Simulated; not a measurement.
# Timings for C2H5ClGeO: BLYP, CCSD(T) and more

C2H5ClGeO has 10 atoms, and is taken here as neutral and with spin multiplicity 1. A run at the CCSD(T)/def2-TZVPP level (253 basis functions) needed 4.7 min, on 4 threads of an Arm Neoverse V1. Every run below took under five minutes.

Neighbour distances include: Ge–O 1.83 Å, Ge–C 1.96 to 2.37 Å, C–Cl 1.82 Å, C–O 1.39 Å. Single points, computed with an electronic-structure code. Each one ran with 4 threads of an Arm Neoverse V1.

| Method | Basis | Energy (hartree) | Correlation energy (hartree) | HOMO–LUMO gap (eV) | Dipole (D) | Wall time | Notes |
| --- | --- | --- | --- | --- | --- | --- | --- |
| BLYP-D4 | def2-TZVPP (253 functions) | −2691.73075 | – | 5.01 | – | 2.8 s |  |
| revPBE-D4 | def2-TZVPP (253 functions) | −2691.45000 | – | 5.10 | – | 2.8 s |  |
| B97M-V | def2-TZVPP (253 functions) | −2691.19010 | – | 5.65 | – | 14 s |  |
| r²SCAN-D4 | def2-TZVPP (253 functions) | −2691.59548 | – | 5.62 | 3.43 | 7.0 s | also forces |
| BHLYP-D4 | def2-TZVPP (253 functions) | −2691.61448 | – | 9.46 | – | 4.8 s |  |
| HSE06-D4 | def2-TZVPP (253 functions) | −2691.12005 | – | 6.53 | – | 4.8 s |  |
| PBE0-D4 | def2-TZVPP (253 functions) | −2691.13566 | – | 7.31 | – | 4.4 s |  |
| PBE-QIDH | def2-TZVPP (253 functions) | −2690.69706 | – | – | – | 8.0 s | 17 frozen orbitals |
| MP2 | def2-QZVPP (480 functions) | −2689.83893 | −1.34038 | – | – | 31 s | 17 frozen orbitals |
| RPA@PBE | def2-TZVPP (253 functions) | −2689.97939 | −1.62015 | – | – | 6.0 s | 17 frozen orbitals |
| CCSD(T) | def2-TZVPP (253 functions) | −2689.53178 | −1.09508 | – | – | 4.7 min | 17 frozen orbitals |

On like hardware and at like settings, PBE-QIDH/def2-TZVPP took about 2.9 times as long as BLYP-D4/def2-TZVPP, RPA@PBE/def2-TZVPP about 2.2 times and CCSD(T)/def2-TZVPP about 100 times. No ratio to BLYP-D4/def2-TZVPP is drawn for r²SCAN-D4/def2-TZVPP or MP2/def2-QZVPP, since the runs differ in settings.

The CCSD(T)/def2-TZVPP run was launched with `dft run in.yaml --threads 4 --pin off --events-out ev --progress --plain --max-ram 10444MiB`.

Each time is the wall time of a single run on a shared host, where other jobs can slow it. The times of the program are those of a development build of December 2026. Unless noted, its times include a search for a lower state from other starts. Results belong to these settings; their convergence is not shown here.
